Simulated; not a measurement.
# How long does r²SCAN take for Rb2AgInBr6?

The system is a crystal of composition Rb2AgInBr6. A run at the r²SCAN level (10 atoms, 4×4×4 k mesh) needed 68 s, on 2 threads of an Arm Neoverse N1. Every run below took under five minutes.

Cell: 10 atoms, space group Fm-3m, edges of 7.875 Å, angles of 60°, 34.54 Å³ per atom. Single points with forces, stress, Bader charges and fields on a grid, run with an electronic-structure code. Settings: plane waves to 500 eV with PAW; a 4×4×4 k mesh; no spin polarisation. Each one ran with 2 threads of an Arm Neoverse N1.

| Method | Gap (eV) | Pressure (GPa) | Largest force (eV/Å) | Wall time |
| --- | --- | --- | --- | --- |
| PBE | 0.19 | −0.1 | 0.009 | 59 s |
| r²SCAN | 0.71 | −1.1 | 0.120 | 68 s |

No cost ratio is given, since the runs differ in settings. From PBE to r²SCAN the gap goes from 0.19 to 0.71 eV.

The r²SCAN run was launched with `dft run input.yaml --threads 2 --pin off --max-ram 4096MiB --backend cpu --events-out ev --progress --plain --runs-dir out`.

Each time is the wall time of a single run on a host shared with other jobs, which makes it rough. The program was a development build of December 2026, and later builds may differ in speed. Gaps are read on the k mesh, which can miss the band edges. The results hold for the settings shown, and need not be converged.
